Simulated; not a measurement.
# Ge2H2 at 11 levels of theory: results, times and hardware

Ge2H2 has 4 atoms, and is taken here as neutral and with spin multiplicity 5, which need not be its ground state. A run at the CCSDTQ/cc-pVDZ level (64 basis functions) took 63 s, on one NVIDIA H100 GPU and 2 threads of an AMD EPYC 7R13 (Zen 3). Every run below took under five minutes.

Neighbour distances: Ge–Ge 2.41 Å, Ge–H 1.58 Å. Single points, run with an electronic-structure code.

| Method | Basis | Energy (hartree) | Correlation energy (hartree) | Wall time | Hardware | Notes |
| --- | --- | --- | --- | --- | --- | --- |
| PBE | cc-pVTZ (114 functions) | −4154.47119 | – | 3.3 s | 1 × NVIDIA H100 + 2 threads, AMD EPYC 7R13 (Zen 3) | unrestricted |
| r²SCAN | cc-pVTZ (114 functions) | −4155.08942 | – | 4.0 s | 1 × NVIDIA H100 + 2 threads, AMD EPYC 7R13 (Zen 3) | unrestricted |
| HF | cc-pVTZ (114 functions) | −4151.85270 | – | 5.5 s | 1 thread, AMD EPYC 7R13 (Zen 3) | unrestricted |
| B3LYP | cc-pVTZ (114 functions) | −4155.19469 | – | 2.5 s | 1 × NVIDIA H100 + 2 threads, AMD EPYC 7R13 (Zen 3) | unrestricted |
| PBE0 | cc-pVTZ (114 functions) | −4154.58246 | – | 2.6 s | 1 × NVIDIA H100 + 2 threads, AMD EPYC 7R13 (Zen 3) | unrestricted |
| ωB97M-V | cc-pVTZ (114 functions) | −4154.86438 | – | 4.2 s | 1 × NVIDIA H100 + 2 threads, AMD EPYC 7R13 (Zen 3) | unrestricted |
| B2PLYP | cc-pVTZ (114 functions) | −4154.27245 | – | 4.7 s | 1 × NVIDIA H100 + 2 threads, AMD EPYC 7R13 (Zen 3) | 28 frozen orbitals; unrestricted |
| RPA@PBE | cc-pVTZ (114 functions) | −4152.14483 | −0.34460 | 4.0 s | 1 × NVIDIA H100 + 2 threads, AMD EPYC 7R13 (Zen 3) | 28 frozen orbitals; unrestricted |
| CCSD(T) | cc-pVTZ (114 functions) | −4152.03968 | −0.18698 | 4.5 s | 1 × NVIDIA H100 + 2 threads, AMD EPYC 7R13 (Zen 3) | 28 frozen orbitals; unrestricted |
| CCSDT(Q) | cc-pVTZ (114 functions) | −4152.04139 | −0.18868 | 12 s | 1 × NVIDIA H100 + 2 threads, AMD EPYC 7R13 (Zen 3) | 28 frozen orbitals; unrestricted |
| CCSDTQ | cc-pVDZ (64 functions) | −4151.86393 | −0.15915 | 63 s | 1 × NVIDIA H100 + 2 threads, AMD EPYC 7R13 (Zen 3) | 28 frozen orbitals; restricted open-shell |

No ratio to PBE/cc-pVTZ is drawn for the higher levels, because of different settings or searches for a lower state. CCSDT(Q)/cc-pVTZ lies 1.71 millihartree below CCSD(T)/cc-pVTZ. A busy host probably lengthened several of these runs.

The CCSDTQ/cc-pVDZ run was launched with `dft run in.yaml --threads 2 --pin off --events-out ev --progress --plain --max-ram 24576MiB --backend cuda --devices 0, --max-vram 18GiB`.

Times are wall-clock times, each measured once on a shared host, where other jobs can slow it. Other jobs may have used the GPU too. The times of the program are those of a development build of December 2026. Unless noted, its times include a search for a lower state from other starts. The results hold for the settings shown, and need not be converged.
